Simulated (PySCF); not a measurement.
# Timings for C4H7BrN2Si: BLYP and PBE0

C4H7BrN2Si (SMILES Cc1cn([SiH3])c(Br)n1) has 15 atoms, and is taken here as neutral and with spin multiplicity 1. An NMR calculation at the PBE0/pcSseg-1 level (202 basis functions) finished in 68 s in PySCF, on 1 thread of an Arm Neoverse N1.

Neighbour distances include: C–Br 1.86 Å, Si–N 1.76 Å, C–N 1.29 to 1.38 Å, C–C 1.36 to 1.49 Å. NMR calculation with field gradients, run with PySCF 2.14.0 (with in-house routines). Settings: pcSseg-1 (202 functions); density fitting. PBE0 took 68 s on 1 thread of an Arm Neoverse N1. Result: mean C shielding 79.1 ppm, mean H shielding 27.62 ppm, HOMO–LUMO gap 6.43 eV.

Another geometry was used too. Neighbour distances include: C–Br 1.89 Å, Si–N 1.77 Å, C–N 1.29 to 1.39 Å, C–C 1.36 to 1.49 Å. NMR calculation, computed with PySCF 2.14.0 (with in-house routines). Settings: def2-SVP (169 functions); density fitting. BLYP took 30 s on 1 thread of an Arm Neoverse V2. Result: mean C shielding 86.8 ppm, mean H shielding 27.91 ppm, HOMO–LUMO gap 4.46 eV.

Times are wall-clock times, each measured once on a host shared with other jobs, which makes it rough. The results hold for the settings shown, and need not be converged.
